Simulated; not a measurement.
# What HF and r²SCAN cost for C2FNaO

C2FNaO (SMILES O=C=[C+][Na-][F]) has 5 atoms, and is taken here as neutral and with spin multiplicity 3, which need not be its ground state. A run at the r²SCAN-D4/def2-SVP level (71 basis functions) needed 8.1 s, on 1 thread of an AMD EPYC (Zen 3).

Neighbour distances: Na–F 1.82 Å, Na–C 2.26 Å, C–O 1.17 Å, C–C 1.30 Å. Single points, run with an electronic-structure code. Settings: unrestricted. Each one ran with 1 thread of an AMD EPYC (Zen 3).
- r²SCAN-D4 (def2-SVP, 71 functions; no search from other starts): 8.1 s; energy −413.05309 hartree
- HF (STO-3G, 29 functions): 4.8 s; energy −406.36625 hartree

No cost ratio is given, since the runs differ in settings. A busy host probably lengthened the run of HF/STO-3G.

The r²SCAN-D4/def2-SVP run was launched with `dft run input.yaml --threads 1 --pin off --max-ram 2610MiB --events-out events.jsonl --progress --plain --runs-dir runs`.

Times are wall-clock times, each measured once on a host shared with other jobs, which makes it rough. The times of the program are those of a development build of December 2026. Unless noted, its times include a search for a lower state from other starts. Results belong to these settings; their convergence is not shown here.
